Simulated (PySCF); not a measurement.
# C6H6HfN6 at 4 levels of theory: results, times and hardware

C6H6HfN6 has 19 atoms, and is taken here with a charge of +4 and with spin multiplicity 1. A run at the PBE0 level (230 basis functions) took 20 s in PySCF, on 4 threads of an Intel Xeon 6975P-C (Granite Rapids), building on an earlier run. Every run below took under a minute.

Neighbour distances: Hf–N 2.24 Å, C–N 1.17 Å, C–H 1.11 Å. Single points with forces, run with PySCF 2.14.0. Settings: Hf def2-SVP with ECP60, N def2-SVP, C def2-SVP, H def2-SVP (230 functions); density fitting; started from an earlier run. Hardware for each run: 4 threads of an Intel Xeon 6975P-C (Granite Rapids).

| Method | Energy (hartree) | HOMO–LUMO gap (eV) | Wall time |
| --- | --- | --- | --- |
| BLYP | −606.53115 | 4.70 | 18 s |
| TPSS | −606.79226 | 4.92 | 30 s |
| CAM-B3LYP | −606.35253 | 9.50 | 25 s |
| PBE0 | −605.98077 | 6.99 | 20 s |

No ratio to BLYP is drawn for TPSS, CAM-B3LYP or PBE0, because of a start from an earlier run.

The PBE0 run was launched with `OMP_NUM_THREADS=4 python run.py`.

Times are wall-clock times, each measured once on a shared host, where other jobs can slow it. The results hold for the settings shown, and need not be converged.
